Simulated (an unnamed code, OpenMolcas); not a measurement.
# What PBE and RPA@PBE cost for C2H2Cl2Sn

C2H2Cl2Sn has 7 atoms, and is taken here with a charge of +1 and with spin multiplicity 2. A run at the RPA@PBE/def2-SVP level (100 basis functions) needed 2.2 min in the unnamed code, on 1 thread of an Arm Neoverse V1.

Neighbour distances include: Sn–Cl 2.31 Å, Sn–C 2.06 Å, C–C 1.20 Å, Sn–H 1.69 Å. Single points, run with the unnamed code. Settings: def2-SVP (100 functions); unrestricted; core potential. Each one ran with 1 thread of an Arm Neoverse V1.

| Method | Energy (hartree) | Correlation energy (hartree) | Wall time | Notes |
| --- | --- | --- | --- | --- |
| BLYP | −1211.30113 | – | 93 s |  |
| PBE | −1210.90583 | – | 74 s |  |
| HF | −1208.55067 | – | 38 s |  |
| B3LYP | −1211.47545 | – | 1.8 min |  |
| BHLYP | −1211.24695 | – | 2.6 min |  |
| PBE0 | −1210.97825 | – | 94 s |  |
| MP2 | −1209.11170 | −0.56103 | 1.9 min | 16 frozen orbitals |
| RPA@PBE | −1209.49023 | −1.04411 | 2.2 min | 16 frozen orbitals |

No ratio to PBE is drawn for the higher levels, because of searches for a lower state.

The geometry is the same as above. Single points, run with OpenMolcas 26.06. Settings: def2-SVP (100 functions); unrestricted; core potential. Hardware for each run: 1 thread of an Intel Xeon 6975P-C (Granite Rapids).

| Method | Energy (hartree) |
| --- | --- |
| PBE | −1210.90583 |
| r²SCAN | −1211.35668 |
| HF | −1208.55067 |
| B3LYP | −1211.47545 |

The RPA@PBE run was launched with `dft run job.yaml --threads 1 --pin off --max-ram 3480MiB --events-out events.jsonl --progress --plain --runs-dir runs`.

Times are wall-clock times, each measured once on a host shared with other jobs, which makes it rough. The times of the unnamed code are those of a development build of December 2026. Unless noted, its times include a search for a lower state from other starts. Results belong to these settings; their convergence is not shown here.
